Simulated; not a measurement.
# How long does PBE0 take for GeH2Cl3F?

GeH2Cl3F has 7 atoms, and is taken here as neutral and with spin multiplicity 1. A geometry optimisation at the PBE0/def2-SVP level (110 basis functions) took 41 s, on 4 threads of an Intel Xeon Platinum 8259CL (Cascade Lake). Every run below took under a minute.

Neighbour distances at the start: Ge–Cl 2.12 Å, Ge–F 1.70 Å, H–H 0.72 Å. No bond of normal length joins GeCl3F and H2, which come within 2.13 Å. Geometry optimisation, run with an electronic-structure code. Settings: def2-SVP (110 functions). PBE0 took 41 s on 4 threads of an Intel Xeon Platinum 8259CL (Cascade Lake). Result: energy −3557.19624 hartree, dipole 1.10 D.

Neighbour distances at the start: Ge–Cl 2.11 Å, Ge–F 1.70 Å, H–H 0.73 Å. No bond of normal length joins GeCl3F and H2, which come within 2.13 Å. Geometry optimisation, run with an electronic-structure code. Settings: def2-SVP (110 functions). LDA took 22 s on 2 threads of an Arm Neoverse V1. Result: energy −3549.72484 hartree, dipole 1.19 D.

The PBE0 run was launched with `dft run input.yaml --threads 4 --pin off --max-ram 5120MiB --backend cpu --events-out ev --progress --plain --runs-dir out`.

Each time is the wall time of a single run on a shared host, where other jobs can slow it. The program was a development build of December 2026, and later builds may differ in speed. Unless noted, its times include a search for a lower state from other starts. The results hold for the settings shown, and need not be converged.
